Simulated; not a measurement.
# The cost of calculations on CH2AlLiO

CH2AlLiO (SMILES [Li][Al]1[CH2][O]1) has 6 atoms, and is taken here as neutral and with spin multiplicity 1. A run at the CCSD(T)/def2-TZVPP level (151 basis functions) took 17 s, on 2 threads of an Arm Neoverse V1.

Neighbour distances include: Al–O 1.74 Å, Al–C 1.92 Å, Li–Al 2.59 Å, C–O 1.46 Å. Single points, run with an electronic-structure code. Settings: def2-TZVPP (151 functions). Hardware for each run: 2 threads of an Arm Neoverse V1.
- PBE-D4: 1.6 s; energy −364.22886 hartree
- r²SCAN-D4: 3.4 s; energy −364.41962 hartree
- B3LYP-D4: 1.9 s; energy −364.54783 hartree
- PBE0-D4: 1.9 s; energy −364.25221 hartree, HOMO–LUMO gap 3.03 eV
- ωB97M-V: 7.5 s; energy −364.44756 hartree
- CCSD(T) (7 frozen orbitals): 17 s; energy −363.84324 hartree, correlation energy −0.56168 hartree

At the same numerical settings on the same kind of machine, r²SCAN-D4 took about 2.1 times as long as PBE-D4, ωB97M-V about 4.7 times and CCSD(T) about 10 times.

The CCSD(T) run was launched with `dft run in.yaml --threads 2 --pin off --events-out ev --progress --plain --max-ram 4352MiB`.

Times are wall-clock times, each measured once on a host shared with other jobs, which makes it rough. The program was a development build of December 2026, and later builds may differ in speed. Unless noted, its times include a search for a lower state from other starts. The results hold for the settings shown, and need not be converged.
